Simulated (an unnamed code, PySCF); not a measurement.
# C5H8GaN at 4 levels of theory: results, times and hardware

C5H8GaN (SMILES C#[C][GaH-]([CH3])[N+]#CC) has 15 atoms, and is taken here as neutral and with spin multiplicity 1. A run at the CCSD(T)/def2-SVP level (156 basis functions) needed 55 s in the unnamed code, on 4 threads of an Arm Neoverse V1.

Neighbour distances include: Ga–N 2.20 Å, Ga–C 1.96 to 1.99 Å, C–N 1.15 Å, C–C 1.22 to 1.45 Å. Single points, computed with the unnamed code. Each run used 4 threads of an Arm Neoverse V1.

| Method | Basis | Energy (hartree) | Correlation energy (hartree) | Wall time | Notes |
| --- | --- | --- | --- | --- | --- |
| MP2 | def2-TZVPP (346 functions) | −2172.97288 | −1.23255 | 12 s | 15 frozen orbitals |
| CCSD(T) | def2-SVP (156 functions) | −2172.33407 | −1.12506 | 55 s | 15 frozen orbitals |

No ratio is drawn from the two times, since the runs differ in settings.

Another geometry was used too. Neighbour distances include: Ga–N 2.08 Å, Ga–C 1.96 to 2.01 Å, C–N 1.15 Å, C–C 1.21 to 1.42 Å. TDDFT calculation with polarisability, computed with PySCF 2.14.0 (with in-house routines). Settings: def2-SVPD (222 functions); density fitting; PBE0 (6 singlets and 2 triplets). Result: lowest singlet excitation 5.07 eV, HOMO–LUMO gap 6.11 eV.

Another geometry was used too. Neighbour distances include: Ga–N 2.07 Å, Ga–C 1.96 to 2.01 Å, C–N 1.15 Å, C–C 1.21 to 1.43 Å. Single point, computed with the unnamed code. Settings: def2-SVP (156 functions); no search from other starts. r²SCAN-D4 took 2.2 s on 4 threads of an Arm Neoverse V1. Result: energy −2174.28333 hartree.

The CCSD(T)/def2-SVP run was launched with `dft run input.yaml --threads 4 --pin off --max-ram 7830MiB --events-out events.jsonl --progress --plain --runs-dir runs`.

Times are wall-clock times, each measured once on a shared host, where other jobs can slow it. The unnamed code was a development build of December 2026, and later builds may differ in speed. Unless noted, its times include a search for a lower state from other starts. Results belong to these settings; their convergence is not shown here.
